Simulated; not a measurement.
# EuSi: results and run times by method

The system is a crystal of composition EuSi. A relaxation of cell and atoms at the r²SCAN level (4 atoms, 12×12×12 k mesh) took 8.0 min, on 4 threads of an Arm Neoverse V1.

Starting cell: 4 atoms, space group Cmcm, edges of 6.005, 6.005 and 3.947 Å, angles of 90°, 90° and 134.9°, 25.19 Å³ per atom. Relaxations of cell and atoms, run with an electronic-structure code. Further output: populations. Settings: a 12×12×12 k mesh; spin-polarised.

| Method | Basis | Relaxed volume (Å³/atom) | Gap (eV) | Net moment (μB) | Wall time | Hardware |
| --- | --- | --- | --- | --- | --- | --- |
| PBE | PAW, 420 eV | 24.71 | none | 14.23 | 11 min | 1 thread, Intel Xeon Platinum 8375C (Ice Lake) |
| r²SCAN | PAW, 500 eV | 24.95 | none | 14.31 | 8.0 min | 4 threads, Arm Neoverse V1 |

No cost ratio is given, since the runs differ in hardware and settings.

The r²SCAN run was launched with `dft run input.yaml --threads 4 --pin off --max-ram 8192MiB --backend cpu --events-out ev --progress --plain --runs-dir out`.

Each time is the wall time of a single run on a shared host, where other jobs can slow it. The times of the program are those of a development build of December 2026. With spin, its times can include a search for a lower state. Some runs may not have reached the lowest state. Results belong to these settings; their convergence is not shown here.
